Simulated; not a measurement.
# How long does PBE0 take for C3H12Ge2?

C3H12Ge2 has 17 atoms, and is taken here with a charge of +1 and with spin multiplicity 2. A run at the PBE0-D4/def2-TZVP level (261 basis functions) finished in 34 s, on 4 threads of an Arm Neoverse V1. Every run below took under a minute.

Neighbour distances: Ge–Ge 2.44 Å, Ge–C 1.98 Å, Ge–H 1.56 Å, C–H 1.11 Å. Single points, computed with an electronic-structure code. Settings: def2-TZVP (261 functions); unrestricted; no search from other starts. Each run used 4 threads of an Arm Neoverse V1.
- PBE-D4 (started from an earlier run): 8.0 s; energy −4274.47846 hartree
- B97M-V (started from an earlier run): 32 s; energy −4274.50148 hartree
- PBE0-D4: 34 s; energy −4274.60895 hartree

No ratio to PBE-D4 is drawn for B97M-V or PBE0-D4, because of different settings or a start from an earlier run.

The PBE0-D4 run was launched with `dft run in.yaml --threads 4 --pin off --events-out ev --progress --plain --max-ram 4787MiB`.

Times are wall-clock times, each measured once on a shared host, where other jobs can slow it. The times of the program are those of a development build of December 2026. Results belong to these settings; their convergence is not shown here.
